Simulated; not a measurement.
# Timings for VAgO3: PBE, HSE06 and more

The system is a crystal of composition VAgO3. A run at the HSE06 level (5 atoms, 4×4×4 k mesh) needed 34 s, on one NVIDIA H100 GPU and 2 threads of an AMD EPYC 7R13 (Zen 3). Every run below took under a minute.

Cell: 5 atoms, space group Pm-3m, edges of 3.751 Å, angles of 90°, 10.56 Å³ per atom. Single points with forces and stress, run with an electronic-structure code. Settings: no spin polarisation.

| Method | Basis | k mesh | Gap (eV) | Pressure (GPa) | Wall time | Hardware | Notes |
| --- | --- | --- | --- | --- | --- | --- | --- |
| PBE | PAW, 420 eV | 6×6×6 | none | 6.3 | 1.0 s | 4 threads, Arm Neoverse V1 | also fields on a grid |
| r²SCAN | PAW, 500 eV | 6×6×6 | 0.03 | 0.0 | 3.3 s | 2 threads, Arm Neoverse V2 |  |
| HSE06 | PAW, 420 eV | 4×4×4 | 0.64 | −2.6 | 34 s | 1 × NVIDIA H100 + 2 threads, AMD EPYC 7R13 (Zen 3) | also bands on a path |
| PBE0 | PAW, 420 eV | 4×4×4 | 1.33 | −2.8 | 18 s | 1 × NVIDIA H100 + 2 threads, AMD EPYC 7R13 (Zen 3) | also bands on a path and fields on a grid |

No ratio to PBE is drawn for r²SCAN, HSE06 or PBE0, since the runs differ in hardware and settings.

Starting cell: 5 atoms, space group Pm-3m, edges of 3.789 Å, angles of 90°, 10.88 Å³ per atom. Relaxations of cell and atoms, computed with an electronic-structure code. Settings: a 6×6×6 k mesh; no spin polarisation. Each run used 2 threads of an AMD EPYC 7R13 (Zen 3).

| Method | Basis | Relaxed volume (Å³/atom) | Gap (eV) | Wall time | Notes |
| --- | --- | --- | --- | --- | --- |
| PBEsol | PAW, 420 eV | 10.47 | none | 4.4 s |  |
| r²SCAN | PAW, 500 eV | 10.56 | 0.03 | 8.2 s | also fields on a grid |

No ratio is drawn from the two times, since the runs differ in settings.

The r²SCAN (relaxation) run was launched with `dft run input.yaml --threads 2 --pin off --max-ram 20275MiB --backend cpu --events-out ev --progress --plain --runs-dir out`.

Each time is the wall time of a single run on a host shared with other jobs, which makes it rough. Other jobs may have used the GPU too. The program was a development build of December 2026, and later builds may differ in speed. Gaps are read on the k mesh, which can miss the band edges. Results belong to these settings; their convergence is not shown here.
